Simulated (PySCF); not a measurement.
What KT3 and PBE0 cost for C7H8O2

C7H8O2 (SMILES OCc1ccc(O)cc1) has 17 atoms, and is taken here as neutral and with spin multiplicity 1. An NMR calculation at the PBE0/pcSseg-1 level (193 basis functions) finished in 22 s in PySCF, on 1 thread of an Arm Neoverse V2. Every run below took under a minute.

Neighbour distances: C–O 1.36 to 1.41 Å, C–C 1.38 to 1.51 Å, O–H 0.96 Å, C–H 1.08 to 1.10 Å. NMR calculations, computed with PySCF 2.14.0 (with in-house routines). Settings: pcSseg-1 (193 functions); density fitting. Each one ran with 1 thread of an Arm Neoverse V2.

Method  Mean C shielding (ppm)  Mean H shielding (ppm)  HOMO–LUMO gap (eV)  Wall time  Notes
KT3     70.4                    26.42                   4.32                33 s
PBE0    62.7                    26.17                   6.17                22 s       also field gradients

No ratio is drawn from the two times, since the runs differ in settings.

Times are wall-clock times, each measured once on a shared host, where other jobs can slow it. Results belong to these settings; their convergence is not shown here.
